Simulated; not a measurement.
# How long does r²SCAN take for C4H4F2OS?

C4H4F2OS (SMILES O=S1C(F)=CCC1F) has 12 atoms, and is taken here as neutral and with spin multiplicity 1. A run at the r²SCAN-D4/def2-SVP level (136 basis functions) finished in 2.2 s, on 4 threads of an Arm Neoverse V1. Every run below took under ten seconds.

Neighbour distances include: S–O 1.46 Å, C–S 1.84 to 1.89 Å, C–F 1.33 to 1.37 Å, C–C 1.32 to 1.52 Å. Single points, computed with an electronic-structure code. Each run used 4 threads of an Arm Neoverse V1.
- r²SCAN-D4 (def2-SVP, 136 functions; no search from other starts): 2.2 s; energy −827.14496 hartree
- HF (STO-3G, 48 functions): 0.22 s; energy −814.83849 hartree

No ratio is drawn from the two times, since the runs differ in settings.

The r²SCAN-D4/def2-SVP run was launched with `dft run input.yaml --threads 4 --pin off --max-ram 7830MiB --events-out events.jsonl --progress --plain --runs-dir runs`.

Times are wall-clock times, each measured once on a shared host, where other jobs can slow it. The program was a development build of December 2026, and later builds may differ in speed. Unless noted, its times include a search for a lower state from other starts. The results hold for the settings shown, and need not be converged.
